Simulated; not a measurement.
# CH3CaMgS: results and run times by method

CH3CaMgS has 7 atoms, and is taken here with a charge of −1 and with spin multiplicity 1. A run at the r²SCAN-D4/def2-SVPD level (119 basis functions) took 3.3 s, on 2 threads of an Arm Neoverse V2.

Neighbour distances include: Ca–Mg 2.82 Å, Ca–C 2.54 Å, C–S 1.68 Å, Mg–C 2.44 Å. Single points, computed with an electronic-structure code. Each run used 2 threads of an Arm Neoverse V2.
- r²SCAN-D4 (def2-SVPD, 119 functions; no search from other starts): 3.3 s; energy −1315.28850 hartree
- HF (STO-3G, 39 functions): 0.16 s; energy −1299.03866 hartree

No cost ratio is given, since the runs differ in settings.

The r²SCAN-D4/def2-SVPD run was launched with `dft run input.yaml --threads 2 --pin off --max-ram 4350MiB --events-out events.jsonl --progress --plain --runs-dir runs`.

Each time is the wall time of a single run on a host shared with other jobs, which makes it rough. The times of the program are those of a development build of December 2026. Unless noted, its times include a search for a lower state from other starts. Results belong to these settings; their convergence is not shown here.
